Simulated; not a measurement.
# How long does r²SCAN take for MgCu2SiS4?

The system is a crystal of composition MgCu2SiS4. A run at the r²SCAN level (8 atoms, 8×8×8 k mesh) took 61 s, on 2 threads of an Arm Neoverse V2. Every run below took under five minutes.

Cell: 8 atoms, space group I-4, edges of 6.507 Å, angles of 132°, 132° and 70.2°, 18.64 Å³ per atom. Single points with forces, stress and bands on a path, computed with an electronic-structure code. Settings: an 8×8×8 k mesh; no spin polarisation. Hardware for each run: 2 threads of an Arm Neoverse V2.

| Method | Basis | Gap (eV) | Pressure (GPa) | Largest force (eV/Å) | Wall time |
| --- | --- | --- | --- | --- | --- |
| PBE | PAW, 420 eV | 1.80 | 1.9 | 0.134 | 29 s |
| r²SCAN | PAW, 500 eV | 2.22 | 0.0 | 0.001 | 61 s |

No ratio is drawn from the two times, since the runs differ in settings.

The r²SCAN run was launched with `dft run input.yaml --threads 2 --pin off --max-ram 3686MiB --backend cpu --events-out ev --progress --plain --runs-dir out`.

Times are wall-clock times, each measured once on a host shared with other jobs, which makes it rough. The times of the program are those of a development build of December 2026. Gaps are read on the k mesh, which can miss the band edges. The results hold for the settings shown, and need not be converged.
